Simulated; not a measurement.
Timings for C2H2Cl2Si: PBE, CCSD(T) and more

C2H2Cl2Si has 7 atoms, and is taken here with a charge of −1 and with spin multiplicity 2. A run at the CCSD(T)/def2-SVP level (92 basis functions) finished in 40 s, on 1 thread of an Arm Neoverse V1.

Neighbour distances include: Si–Cl 2.14 to 2.33 Å, Si–C 1.89 Å, C–C 1.23 Å, Si–H 1.50 Å. Single points, run with an electronic-structure code. Settings: def2-SVP (92 functions); unrestricted. Hardware for each run: 1 thread of an Arm Neoverse V1.

Method   Energy (hartree)  Correlation energy (hartree)  Wall time  Notes
PBE      −1286.27129       –                             4.5 s
r²SCAN   −1286.77610       –                             14 s
HF       −1284.41183       –                             6.9 s
B3LYP    −1286.94500       –                             7.2 s
ωB97M-V  −1286.80520       –                             34 s
MP2      −1285.00799       −0.59617                      5.4 s      17 frozen orbitals
CCSD(T)  −1285.08082       −0.66899                      40 s       17 frozen orbitals

No ratio to PBE is drawn for the higher levels, because of different settings or searches for a lower state. MP2 gives 89 % of the correlation energy of CCSD(T).

The CCSD(T) run was launched with:
    dft run job.yaml --threads 1 --pin off --max-ram 3480MiB --events-out events.jsonl --progress --plain --runs-dir runs

Times are wall-clock times, each measured once on a shared host, where other jobs can slow it. The program was a development build of December 2026, and later builds may differ in speed. Unless noted, its times include a search for a lower state from other starts. The results hold for the settings shown, and need not be converged.
